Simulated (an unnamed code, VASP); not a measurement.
# Li2CdSiTe4: results and run times by method

The system is a crystal of composition Li2CdSiTe4. A run at the r²SCAN level (8 atoms, 6×6×6 k mesh) took 55 s in the unnamed code, on 2 threads of an Arm Neoverse V1.

Cell: 8 atoms, space group I-42m, edges of 7.693 Å, angles of 132.3°, 132.3° and 69.8°, 30.56 Å³ per atom. Single points with forces, stress and bands on a path, computed with the unnamed code. Settings: a 6×6×6 k mesh; no spin polarisation. Each one ran with 2 threads of an Arm Neoverse V1.
- PBE (plane waves to 420 eV with PAW): 27 s; gap 1.28 eV, pressure 0.8 GPa, largest force 0.155 eV/Å
- r²SCAN (plane waves to 500 eV with PAW): 55 s; gap 1.66 eV, pressure 0.0 GPa, largest force 0.002 eV/Å

No ratio is drawn from the two times, since the runs differ in settings.

Starting cell: 8 atoms, space group I-42m, edges of 7.610 Å, angles of 132.2°, 132.2° and 69.9°, 29.62 Å³ per atom. Relaxation of cell and atoms, run with VASP 6.6.1. Settings: plane waves to 830 eV with PAW (Cd, Li_sv, Si, Te); a 6×6×6 k mesh; no spin polarisation. r²SCAN+rVV10 result: relaxed volume 30.03 Å³/atom, gap 1.66 eV.

r²SCAN+rVV10 includes a first relaxation with PBE.

The r²SCAN run was launched with `dft run input.yaml --threads 2 --pin off --max-ram 3686MiB --backend cpu --events-out ev --progress --plain --runs-dir out`.

Each time is the wall time of a single run on a shared host, where other jobs can slow it. The unnamed code was a development build of December 2026, and later builds may differ in speed. Gaps are read on the k mesh, which can miss the band edges. The results hold for the settings shown, and need not be converged.
